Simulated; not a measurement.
# Timings for InGeSiN: HF and r²SCAN

InGeSiN has 4 atoms, and is taken here with a charge of +1 and with spin multiplicity 2. A run at the r²SCAN-D4/def2-SVP level (90 basis functions) needed 2.7 s, on 2 threads of an Intel Xeon 6975P-C (Granite Rapids). Every run below took under ten seconds.

Neighbour distances: In–Si 3.02 Å, Ge–N 1.70 Å, Si–N 1.67 Å. Single points, run with an electronic-structure code. Settings: unrestricted. Each run used 2 threads of an Intel Xeon 6975P-C (Granite Rapids).

| Method | Basis | Energy (hartree) | Wall time | Notes |
| --- | --- | --- | --- | --- |
| r²SCAN-D4 | def2-SVP (90 functions) | −2610.76016 | 2.7 s | no search from other starts; core potential |
| HF | STO-3G (59 functions) | −8073.82071 | 6.0 s |  |

No cost ratio is given, since the runs differ in settings. ⟨S²⟩ of the unrestricted determinant reaches 1.19, against 0.75 for a pure spin state.

The r²SCAN-D4/def2-SVP run was launched with `dft run input.yaml --threads 2 --pin off --max-ram 4350MiB --events-out events.jsonl --progress --plain --runs-dir runs`.

Each time is the wall time of a single run on a shared host, where other jobs can slow it. The times of the program are those of a development build of December 2026. Unless noted, its times include a search for a lower state from other starts. Results belong to these settings; their convergence is not shown here.
